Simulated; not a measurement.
# What PBE and CCSD(T) cost for C2H3

C2H3 has 5 atoms, and is taken here with a charge of +1 and with spin multiplicity 5, which need not be its ground state. A run at the CCSD(T)/def2-TZVPP level (104 basis functions) finished in 2.4 s, on 4 threads of an Arm Neoverse V2, building on an earlier run.

Neighbour distances: C–C 1.50 Å, C–H 1.09 to 1.21 Å. Single points, run with an electronic-structure code. Settings: unrestricted; started from an earlier run. Each run used 4 threads of an Arm Neoverse V2.

| Method | Basis | Energy (hartree) | Correlation energy (hartree) | Wall time | Notes |
| --- | --- | --- | --- | --- | --- |
| LDA | def2-TZVP (80 functions) | −76.54955 | – | 0.25 s | no search from other starts |
| PBE-D4 | def2-TZVP (80 functions) | −77.21589 | – | 0.45 s | no search from other starts |
| B97M-V | def2-TZVP (80 functions) | −77.31988 | – | 1.4 s | no search from other starts |
| r²SCAN-D4 | def2-TZVP (80 functions) | −77.28853 | – | 0.85 s | no search from other starts |
| B3LYP-D4 | def2-TZVP (80 functions) | −77.32612 | – | 0.45 s | no search from other starts |
| PBE0-D4 | def2-TZVP (80 functions) | −77.23075 | – | 0.50 s |  |
| ωB97X-V | def2-TZVP (80 functions) | −77.28744 | – | 1.1 s | no search from other starts |
| PBE-QIDH | def2-TZVP (80 functions) | −77.20808 | – | 0.45 s | 2 frozen orbitals; no search from other starts |
| MP2 | def2-TZVP (80 functions) | −77.09855 | −0.20108 | 0.20 s | 2 frozen orbitals; no search from other starts |
| RPA@PBE | def2-TZVP (80 functions) | −77.29124 | −0.41220 | 0.50 s | 2 frozen orbitals; no search from other starts |
| CCSD(T) | def2-TZVPP (104 functions) | −77.14522 | −0.24629 | 2.4 s | 2 frozen orbitals; no search from other starts |

No ratio to PBE-D4/def2-TZVP is drawn for the higher levels, because of different settings or a start from an earlier run.

The CCSD(T)/def2-TZVPP run was launched with `dft run in.yaml --threads 4 --pin off --events-out ev --progress --plain --max-ram 3916MiB`.

Times are wall-clock times, each measured once on a host shared with other jobs, which makes it rough. The program was a development build of December 2026, and later builds may differ in speed. Unless noted, its times include a search for a lower state from other starts. Results belong to these settings; their convergence is not shown here.
